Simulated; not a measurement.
# How long does CCSD(T) take for C6H7NO2?

C6H7NO2 (SMILES O=c1cc(C2CC2)[nH]o1) has 16 atoms, and is taken here as neutral and with spin multiplicity 1. A run at the CCSD(T)/def2-SVP level (161 basis functions) finished in 2.9 min, on 2 threads of an Arm Neoverse V1. Every run below took under five minutes.

Neighbour distances include: N–O 1.39 Å, C–O 1.20 to 1.42 Å, C–N 1.38 Å, C–C 1.36 to 1.52 Å. Single points, computed with an electronic-structure code. Each one ran with 2 threads of an Arm Neoverse V1.
- MP2 (def2-TZVPP, 377 functions; 9 frozen orbitals): 33 s; energy −437.16190 hartree, correlation energy −1.62429 hartree
- CCSD(T) (def2-SVP, 161 functions; 9 frozen orbitals): 2.9 min; energy −436.45480 hartree, correlation energy −1.41927 hartree

No ratio is drawn from the two times, since the runs differ in settings.

Another geometry was used too. Neighbour distances include: N–O 1.39 Å, C–O 1.20 to 1.40 Å, C–N 1.37 Å, C–C 1.36 to 1.51 Å. Single point, run with an electronic-structure code. Settings: def2-SVP (161 functions); no search from other starts. r²SCAN-D4 took 5.4 s on 2 threads of an Arm Neoverse V1. Result: energy −437.41514 hartree, HOMO–LUMO gap 4.36 eV.

The CCSD(T)/def2-SVP run was launched with `dft run input.yaml --threads 2 --pin off --max-ram 5220MiB --events-out events.jsonl --progress --plain --runs-dir runs`.

Times are wall-clock times, each measured once on a shared host, where other jobs can slow it. The times of the program are those of a development build of December 2026. Unless noted, its times include a search for a lower state from other starts. The results hold for the settings shown, and need not be converged.
